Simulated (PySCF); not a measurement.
# The cost of calculations on BP2H6Cl

BP2H6Cl (SMILES P[BH-]([PH3+])Cl) has 10 atoms, and is taken here as neutral and with spin multiplicity 1. A run at the RPA@PBE/TZP level (235 basis functions) needed 2.2 min in PySCF, on 1 thread of an Intel Xeon at 2.5 GHz (Skylake/Cascade Lake). Every run below took under five minutes.

Neighbour distances: B–Cl 1.86 Å, B–P 1.93 to 1.97 Å, P–H 1.37 to 1.40 Å, B–H 1.18 Å. Single points, computed with PySCF 2.14.0.

| Method | Basis | Energy (hartree) | Correlation energy (hartree) | Wall time | Hardware | Notes |
| --- | --- | --- | --- | --- | --- | --- |
| MP2 | def2-SVP (98 functions) | −1169.27091 | −0.49078 | 13 s | 1 thread, Arm Neoverse V1 | 16 frozen orbitals |
| RPA@PBE | TZP (235 functions) | −1173.68320 | – | 2.2 min | 1 thread, Intel Xeon at 2.5 GHz (Skylake/Cascade Lake) | sfX2C; density fitting |

No ratio is drawn from the two times, since the runs differ in hardware and settings.

The RPA@PBE/TZP run was launched with `OMP_NUM_THREADS=1 python job.py`.

Times are wall-clock times, each measured once on a shared host, where other jobs can slow it. The results hold for the settings shown, and need not be converged.
